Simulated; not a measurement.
# Timings for C5H10O2: LDA, CCSD(T) and more

C5H10O2 (SMILES CC(C)(C)OC=O) has 17 atoms, and is taken here as neutral and with spin multiplicity 1. A run at the CCSD(T)/def2-TZVPP level (357 basis functions) took 12 s, on one NVIDIA H100 GPU and 2 threads of an AMD EPYC 7R13 (Zen 3). Every run below took under a minute.

Neighbour distances: C–O 1.20 to 1.46 Å, C–C 1.52 Å, C–H 1.09 to 1.10 Å. Single points, computed with an electronic-structure code. Each one ran with one NVIDIA H100 GPU and 2 threads of an AMD EPYC 7R13 (Zen 3).

| Method | Basis | Energy (hartree) | Correlation energy (hartree) | HOMO–LUMO gap (eV) | Dipole (D) | Wall time | Notes |
| --- | --- | --- | --- | --- | --- | --- | --- |
| LDA | def2-TZVPP (357 functions) | −344.23790 | – | 5.26 | – | 4.8 s |  |
| BLYP-D4 | def2-TZVPP (357 functions) | −347.05070 | – | 5.39 | – | 4.9 s |  |
| B97M-V | def2-TZVPP (357 functions) | −347.11681 | – | 6.21 | – | 7.0 s |  |
| r²SCAN-D4 | def2-TZVPP (357 functions) | −346.96395 | – | 5.96 | 2.20 | 7.5 s | also forces |
| HSE06-D4 | def2-TZVPP (357 functions) | −346.74249 | – | 7.38 | – | 5.5 s |  |
| PBE0-D4 | def2-TZVPP (357 functions) | −346.76221 | – | 8.18 | – | 5.5 s |  |
| r²SCANh-D4 | def2-TZVPP (357 functions) | −346.94630 | – | 7.01 | – | 8.5 s |  |
| PBE-QIDH | def2-TZVPP (357 functions) | −346.70437 | – | – | – | 4.6 s | 7 frozen orbitals |
| MP2 | def2-QZVPP (699 functions) | −346.47093 | −1.41547 | – | – | 7.5 s | 7 frozen orbitals |
| RPA@PBE | def2-TZVPP (357 functions) | −347.09346 | −2.13311 | – | – | 6.5 s | 7 frozen orbitals |
| CCSD(T) | def2-TZVPP (357 functions) | −346.46641 | −1.42678 | – | – | 12 s | 7 frozen orbitals |

No ratio to LDA/def2-TZVPP is drawn for the higher levels, because of different settings or a GPU on a shared host.

The CCSD(T)/def2-TZVPP run was launched with `dft run in.yaml --threads 2 --pin off --events-out ev --progress --plain --max-ram 32768MiB --backend cuda --devices 0, --max-vram 18GiB`.

Times are wall-clock times, each measured once on a shared host, where other jobs can slow it. Other jobs may have used the GPU too. The program was a development build of December 2026, and later builds may differ in speed. Unless noted, its times include a search for a lower state from other starts. Results belong to these settings; their convergence is not shown here.
